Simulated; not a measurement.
# The cost of calculations on C2H4BBr

C2H4BBr (SMILES CC=BBr) has 8 atoms, and is taken here as neutral and with spin multiplicity 1. A run at the r²SCAN-D4/def2-SVP level (94 basis functions) needed 1.6 s, on 2 threads of an Arm Neoverse V1. Every run below took under ten seconds.

Neighbour distances: B–Br 1.82 Å, C–C 1.51 Å, B–C 1.38 Å, C–H 1.09 Å. Single points, computed with an electronic-structure code. Each one ran with 2 threads of an Arm Neoverse V1.

| Method | Basis | Energy (hartree) | Wall time | Notes |
| --- | --- | --- | --- | --- |
| r²SCAN-D4 | def2-SVP (94 functions) | −2677.13065 | 1.6 s | no search from other starts |
| HF | STO-3G (37 functions) | −2646.13480 | 0.14 s |  |

No cost ratio is given, since the runs differ in settings.

The r²SCAN-D4/def2-SVP run was launched with `dft run input.yaml --threads 2 --pin off --max-ram 4350MiB --events-out events.jsonl --progress --plain --runs-dir runs`.

Each time is the wall time of a single run on a shared host, where other jobs can slow it. The program was a development build of December 2026, and later builds may differ in speed. Unless noted, its times include a search for a lower state from other starts. The results hold for the settings shown, and need not be converged.
